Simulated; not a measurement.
C5H4BrN: results and run times by method

C5H4BrN (SMILES N#CC1=CC(Br)C1) has 11 atoms, and is taken here as neutral and with spin multiplicity 1. A run at the CCSD(T)/def2-SVP level (136 basis functions) took 35 s, on 2 threads of an Intel Xeon at 2.7 GHz.

Neighbour distances: C–Br 1.96 Å, C–N 1.17 Å, C–C 1.36 to 1.56 Å, C–H 1.09 to 1.10 Å. Single points, computed with an electronic-structure code. Hardware for each run: 2 threads of an Intel Xeon at 2.7 GHz.

Method   Basis                       Energy (hartree)  Correlation energy (hartree)  Wall time  Notes
MP2      def2-TZVPP (290 functions)  −2819.80752       −1.25235                      14 s       15 frozen orbitals
CCSD(T)  def2-SVP (136 functions)    −2819.07557       −1.11272                      35 s       15 frozen orbitals

No ratio is drawn from the two times, since the runs differ in settings.

Another geometry was used too. Neighbour distances: C–Br 1.96 Å, C–N 1.15 Å, C–C 1.34 to 1.55 Å, C–H 1.07 to 1.09 Å. Single point, run with an electronic-structure code. Settings: def2-SVP (136 functions); no search from other starts. r²SCAN-D4 took 2.6 s on 2 threads of an Intel Xeon at 2.7 GHz. Result: energy −2821.12497 hartree.

The CCSD(T)/def2-SVP run was launched with:
    dft run input.yaml --threads 2 --pin off --max-ram 5220MiB --events-out events.jsonl --progress --plain --runs-dir runs

Times are wall-clock times, each measured once on a shared host, where other jobs can slow it. The times of the program are those of a development build of December 2026. Unless noted, its times include a search for a lower state from other starts. The results hold for the settings shown, and need not be converged.
